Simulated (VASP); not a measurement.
# What PBE and r²SCAN cost for RaCu

The system is a crystal of composition RaCu. A run at the r²SCAN level (2 atoms, 8×8×8 k mesh) needed 4.2 min in VASP, with 1 MPI rank on an Intel Xeon Platinum 8488C (Sapphire Rapids). Every run below took under five minutes.

Cell: 2 atoms, space group P4/mmm, edges of 4.136, 4.136 and 3.989 Å, angles of 90°, 34.12 Å³ per atom. Single point with forces and stress, run with VASP 6.6.1. Settings: plane waves to 600 eV with PAW (Cu, Ra_sv); a 6×6×4 k mesh; no spin polarisation. PBE took 28 s with 1 MPI rank on an Intel Xeon. Result: no gap, pressure −0.1 GPa.

Another cell: 2 atoms, space group Pm-3m, edges of 4.084, 4.084 and 4.075 Å, angles of 90°, 33.98 Å³ per atom. Single point with forces and stress, run with VASP 6.6.1. Settings: plane waves to 660 eV with PAW (Cu, Ra_sv); an 8×8×8 k mesh; no spin polarisation. r²SCAN took 4.2 min with 1 MPI rank on an Intel Xeon Platinum 8488C (Sapphire Rapids). Result: no gap, pressure −0.2 GPa.

The time of r²SCAN includes a first step with PBE, which took 69 s.

Each step of the r²SCAN run was launched with `mpirun -np 1 vasp_std > vasp.out`.

Times are wall-clock times, each measured once on a shared host, where other jobs can slow it. Results belong to these settings; their convergence is not shown here.
